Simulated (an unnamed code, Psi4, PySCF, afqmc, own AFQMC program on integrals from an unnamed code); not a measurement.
# What PBE cost for ZrO

ZrO has 2 atoms, and is taken here as neutral and with spin multiplicity 3, which need not be its ground state.

Neighbour distances: Zr–O 1.72 Å. The geometry need not be a minimum. Single points, computed with the unnamed code. Settings: core potential.

| Method | Basis | Energy (hartree) | Correlation energy (hartree) | Wall time | Hardware | Notes |
| --- | --- | --- | --- | --- | --- | --- |
| BLYP | def2-SVP (45 functions) | −122.15049 | – | 4.8 s | 1 thread, Arm Neoverse V2 | unrestricted |
| PBE | def2-SVP (45 functions) | −122.12085 | – | 4.5 s | 1 thread, Arm Neoverse V2 | unrestricted |
| r²SCAN | def2-SVP (45 functions) | −122.16564 | – | 12 s | 1 thread, Arm Neoverse V2 | unrestricted |
| HF | def2-SVP (45 functions) | −121.30516 | – | 0.72 s | 1 thread, Arm Neoverse V2 | unrestricted |
| B3LYP | def2-SVP (45 functions) | −122.19172 | – | 1.9 s | 1 thread, Arm Neoverse V2 | unrestricted |
| PBE0 | def2-SVP (45 functions) | −122.08383 | – | 2.1 s | 1 thread, Arm Neoverse V2 | unrestricted |
| ωB97M-V | def2-SVP (45 functions) | −122.06223 | – | 11 s | 1 thread, Arm Neoverse V2 | unrestricted |
| B2PLYP | def2-SVP (45 functions) | −121.95995 | – | 2.7 s | 1 thread, Arm Neoverse V2 | 5 frozen orbitals; unrestricted |
| RPA@PBE | def2-SVP (45 functions) | −121.68672 | −0.41348 | 7.0 s | 1 thread, Arm Neoverse V2 | 5 frozen orbitals; unrestricted |
| SC-NEVPT2(4,4) | def2-TZVPP (87 functions) | −121.74327 | – | 12 s | 1 × NVIDIA H100 + 2 threads, AMD EPYC 7R13 (Zen 3) | frozen core; restricted open-shell |
| CCSD(T) | def2-SVP (45 functions) | −121.57983 | −0.27467 | 6.5 s | 1 thread, Arm Neoverse V2 | 5 frozen orbitals; unrestricted |
| CCSD(T) | def2-QZVPP (138 functions) | −121.77918 | −0.35534 | 32 s | 1 × NVIDIA H100 + 2 threads, AMD EPYC 7R13 (Zen 3) | 5 frozen orbitals; unrestricted |
| CCSDT(Q) | def2-SVP (45 functions) | −121.58136 | −0.27620 | 27 s | 1 thread, Arm Neoverse V2 | 5 frozen orbitals; unrestricted |

No ratio to PBE/def2-SVP is drawn for the higher levels, because of different hardware or settings or searches for a lower state. CCSDT(Q)/def2-SVP lies 1.53 millihartree below CCSD(T)/def2-SVP.

The geometry is the same as above. Single point, computed with afqmc (an in-house AFQMC program). Settings: def2-TZVPP (87 functions); unrestricted; 10 correlated electrons; integrals made beforehand. AFQMC/HF (phaseless, with the HF trial state; statistical error 1.77 millihartree) result: energy −121.75666 hartree.

A busy host probably lengthened the run of AFQMC/HF.

Another geometry was used too. Neighbour distances: Zr–O 1.71 Å. Single points, run with Psi4 1.11. Settings: def2-TZVP (71 functions); unrestricted; core potential.

| Method | Energy (hartree) | Correlation energy (hartree) | Dipole (D) | Notes |
| --- | --- | --- | --- | --- |
| PBE | −122.22398 | – | 3.67 |  |
| r²SCAN | −122.27105 | – | 3.87 | also forces |
| HF | −121.41329 | – | 4.43 | also forces |
| HSE06 | −122.19517 | – | 4.00 |  |
| DSD-PBEP86 | −122.03710 | – | – | 1 frozen orbital; density fitting for correlation |
| MP2 | −121.92492 | −0.51163 | – | 1 frozen orbital |
| MP3 | −121.89137 | −0.47808 | – | 1 frozen orbital |
| CCSD(T) | −121.93289 | −0.51960 | – | 1 frozen orbital |

No ratio to PBE is drawn for the higher levels, since the runs differ in hardware or settings. MP2 gives 98 % of the correlation energy of CCSD(T).

The geometry is the same as just above. Single points, computed with PySCF 2.14.0. Settings: def2-TZVP (71 functions); unrestricted; core potential. Hardware for each run: 1 thread of an Arm Neoverse V1.

| Method | Energy (hartree) | Correlation energy (hartree) | Dipole (D) | Notes |
| --- | --- | --- | --- | --- |
| PBE | −122.22398 | – | 3.67 |  |
| r²SCAN | −122.27101 | – | 3.87 |  |
| PBE0 | −122.18766 | – | 3.98 |  |
| B2PLYP | −122.14041 | – | – | 1 frozen orbital |
| CCSD(T) | −121.93289 | −0.51960 | – | 1 frozen orbital |

The AFQMC/HF/def2-TZVPP run was launched with `afqmc ham --method phaseless --trial hf --walkers 1900 --populations 20 --least-time 40 --time-step 0.005 --steps-per-block 20 --equilibration-blocks 160 --max-blocks 4000 --target-error 0.0009500000000000001 --factor-cut 1e-05 --start spin_pure --seed 4024 --taylor-order 6`.

Each time is the wall time of a single run on a shared host, where other jobs can slow it. Other jobs may have used the GPU too. The unnamed code was a development build of December 2026, and later builds may differ in speed. Unless noted, its times include a search for a lower state from other starts. Results belong to these settings; their convergence is not shown here.
